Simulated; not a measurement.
# C4H6SSe at 2 levels of theory: results, times and hardware

C4H6SSe (SMILES C1=CSC[Se]C1) has 12 atoms, and is taken here as neutral and with spin multiplicity 1. A run at the r²SCAN-D4/def2-SVP level (136 basis functions) needed 2.3 s, on 4 threads of an Arm Neoverse V1.

Neighbour distances: C–Se 1.98 to 2.00 Å, C–S 1.76 to 1.82 Å, C–C 1.33 to 1.48 Å, C–H 1.08 to 1.09 Å. Single points, computed with an electronic-structure code. Hardware for each run: 4 threads of an Arm Neoverse V1.
- r²SCAN-D4 (def2-SVP, 136 functions; no search from other starts): 2.3 s; energy −2955.09411 hartree
- HF (STO-3G, 53 functions): 0.24 s; energy −2919.82778 hartree

No cost ratio is given, since the runs differ in settings.

The r²SCAN-D4/def2-SVP run was launched with `dft run input.yaml --threads 4 --pin off --max-ram 7830MiB --events-out events.jsonl --progress --plain --runs-dir runs`.

Each time is the wall time of a single run on a shared host, where other jobs can slow it. The times of the program are those of a development build of December 2026. Unless noted, its times include a search for a lower state from other starts. The results hold for the settings shown, and need not be converged.
